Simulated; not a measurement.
How long does HSE06 take for La16SO23?

The system is a supercell of composition La16SO23. A run at the HSE06 level (40 atoms, 1×1×1 shifted k mesh) took 1.7 min, on 8 threads of an Intel Xeon Platinum 8259CL (Cascade Lake), building on an earlier run.

Cell: 40 atoms, edges of 7.881, 7.881 and 12.376 Å, angles of 90°, 90° and 120°, 16.64 Å³ per atom. Single points with forces, computed with an electronic-structure code. Settings: a 1×1×1 shifted k mesh; no spin polarisation. Each one ran with 8 threads of an Intel Xeon Platinum 8259CL (Cascade Lake).

Method  Basis                         Gap (eV)  Largest force (eV/Å)  Wall time  Notes
LDA     PAW (an earlier set), 420 eV  3.80      0.235                 7.4 s
PBE     PAW (an earlier set), 550 eV  3.92      0.027                 10 s
r²SCAN  PAW (an earlier set), 500 eV  4.31      0.067                 11 s
HSE06   PAW (an earlier set), 420 eV  5.34      0.187                 1.7 min    started from an earlier run; also populations and analysis of states

No ratio to PBE is drawn for r²SCAN or HSE06, since the runs differ in settings. From LDA to HSE06 the gap goes from 3.80 to 5.34 eV.

The HSE06 run was launched with:
    dft run input.yaml --threads 8 --pin off --max-ram 18841MiB --backend cpu --events-out ev --progress --plain --runs-dir out

Each time is the wall time of a single run on a shared host, where other jobs can slow it. The program was a development build of December 2026, and later builds may differ in speed. Gaps lie between the cell's highest filled and lowest empty level on the k mesh. The 1×1×1 mesh is coarse, and a denser one would cost more. Results belong to these settings; their convergence is not shown here.
